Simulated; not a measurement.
# LiGa at 2 levels of theory: results, times and hardware

The system is a crystal of composition LiGa. A run at the r²SCAN level (2 atoms, 16×16×12 k mesh) took 21 s, on 1 thread of an Arm Neoverse V1.

Cell: 2 atoms, space group P4/mmm, edges of 2.767, 2.767 and 4.159 Å, angles of 90°, 15.92 Å³ per atom. Single points with forces and stress, computed with an electronic-structure code. Settings: a 16×16×12 k mesh; no spin polarisation. Each one ran with 1 thread of an Arm Neoverse V1.

| Method | Basis | Gap (eV) | Pressure (GPa) | Wall time | Notes |
| --- | --- | --- | --- | --- | --- |
| PBE | PAW, 420 eV | none | 0.0 | 27 s | also bands on a path, DOS, Bader charges, populations and fields on a grid |
| r²SCAN | PAW, 500 eV | none | −1.3 | 21 s |  |

No cost ratio is given, since the runs differ in settings.

The r²SCAN run was launched with `dft run input.yaml --threads 1 --pin off --max-ram 2560MiB --backend cpu --events-out ev --progress --plain --runs-dir out`.

Times are wall-clock times, each measured once on a shared host, where other jobs can slow it. The program was a development build of December 2026, and later builds may differ in speed. The results hold for the settings shown, and need not be converged.
